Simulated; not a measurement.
# The cost of calculations on NiS2

NiS2 has 3 atoms, and is taken here as neutral and with spin multiplicity 1. A run at the PBE0-D4/def2-TZVP level (119 basis functions) finished in 0.95 s, on 4 threads of an Arm Neoverse V1, building on an earlier run.

Neighbour distances: Ni–S 1.93 Å. Single points, computed with an electronic-structure code. Settings: def2-TZVP (119 functions); no search from other starts; started from an earlier run. Each run used 4 threads of an Arm Neoverse V1.
- PBE-D4 (also forces): 1.0 s; energy −2304.17839 hartree, HOMO–LUMO gap 0.20 eV, dipole 1.40 D
- B97M-V: 3.1 s; energy −2304.18881 hartree, HOMO–LUMO gap 0.62 eV
- r²SCAN-D4: 2.1 s; energy −2304.66162 hartree, HOMO–LUMO gap 0.40 eV
- PBE0-D4: 0.95 s; energy −2304.17354 hartree, HOMO–LUMO gap 2.39 eV
- r²SCAN0-D4: 2.6 s; energy −2304.54533 hartree, HOMO–LUMO gap 2.53 eV

No ratio to PBE-D4 is drawn for the higher levels, since the runs differ in settings.

The PBE0-D4 run was launched with `dft run in.yaml --threads 4 --pin off --events-out ev --progress --plain --max-ram 3916MiB`.

Times are wall-clock times, each measured once on a shared host, where other jobs can slow it. The program was a development build of December 2026, and later builds may differ in speed. Results belong to these settings; their convergence is not shown here.
